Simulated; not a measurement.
# CrBr5 at 9 levels of theory: results, times and hardware

CrBr5 has 6 atoms, and is taken here as neutral and with spin multiplicity 2. A run at the RPA@PBE/def2-SVP level (191 basis functions) needed 20 s, on 4 threads of an Arm Neoverse V1, building on an earlier run. Every run below took under five minutes.

Neighbour distances: Br–Br 2.88 Å, Cr–Br 2.29 to 2.62 Å. Single points, computed with an electronic-structure code. Settings: unrestricted. Each run used 4 threads of an Arm Neoverse V1.

| Method | Basis | Energy (hartree) | Correlation energy (hartree) | Wall time | Notes |
| --- | --- | --- | --- | --- | --- |
| LDA | def2-SVP (191 functions) | −13893.69368 | – | 6.5 s | no search from other starts; started from an earlier run |
| PBE-D4 | def2-SVP (191 functions) | −13911.58242 | – | 9.5 s | no search from other starts; started from an earlier run |
| r²SCAN-D4 | def2-SVP (191 functions) | −13913.66728 | – | 26 s | no search from other starts; started from an earlier run |
| HF | STO-3G (108 functions) | −13755.94016 | – | 15 s | no search from other starts |
| PBE0-D4 | def2-SVP (191 functions) | −13911.99007 | – | 3.7 min | started from an earlier run |
| r²SCAN0-D4 | def2-SVP (191 functions) | −13913.57518 | – | 35 s | no search from other starts; started from an earlier run |
| r²SCANh-D4 | def2-SVP (191 functions) | −13913.62851 | – | 30 s | no search from other starts; started from an earlier run |
| MP2 | def2-SVP (191 functions) | −13905.15674 | −1.42908 | 56 s | 50 frozen orbitals; no search from other starts; started from an earlier run |
| RPA@PBE | def2-SVP (191 functions) | −13905.78341 | −2.27679 | 20 s | 50 frozen orbitals; no search from other starts; started from an earlier run |

No ratio to PBE-D4/def2-SVP is drawn for the higher levels, because of different settings or a start from an earlier run. ⟨S²⟩ of the unrestricted determinant reaches 2.95, against 0.75 for a pure spin state.

The RPA@PBE/def2-SVP run was launched with `dft run in.yaml --threads 4 --pin off --events-out ev --progress --plain --max-ram 4787MiB`.

Times are wall-clock times, each measured once on a shared host, where other jobs can slow it. The program was a development build of December 2026, and later builds may differ in speed. Unless noted, its times include a search for a lower state from other starts. Results belong to these settings; their convergence is not shown here.
